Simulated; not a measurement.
# C35H22N2: results and run times by method

C35H22N2 (SMILES CN(C)c1ccc(C#Cc2ccc(C#Cc3ccc(C#Cc4ccc(C#CC#N)cc4)cc3)cc2)cc1) has 59 atoms, and is taken here as neutral and with spin multiplicity 3, which need not be its ground state. A run at the PBE0-D4/def2-SVP level (628 basis functions) took 11 s, on one NVIDIA H100 GPU and 2 threads of an AMD EPYC 7R13 (Zen 3).

Neighbour distances: C–N 1.17 to 1.45 Å, C–C 1.23 to 1.42 Å, C–H 1.09 to 1.11 Å. Single points, computed with an electronic-structure code. Settings: def2-SVP (628 functions); unrestricted; no search from other starts; density fitting. Each one ran with one NVIDIA H100 GPU and 2 threads of an AMD EPYC 7R13 (Zen 3).

| Method | Energy (hartree) | Wall time | Notes |
| --- | --- | --- | --- |
| PBE-D4 | −1453.39906 | 6.0 s | started from an earlier run |
| PBE0-D4 | −1453.47030 | 11 s |  |

No ratio is drawn from the two times, since the runs differ in settings.

The PBE0-D4 run was launched with `dft run in.yaml --threads 2 --pin off --events-out ev --progress --plain --max-ram 31744MiB --backend cuda --devices 0, --max-vram 18GiB`.

Each time is the wall time of a single run on a host shared with other jobs, which makes it rough. Other jobs may have used the GPU too. The program was a development build of December 2026, and later builds may differ in speed. Results belong to these settings; their convergence is not shown here.
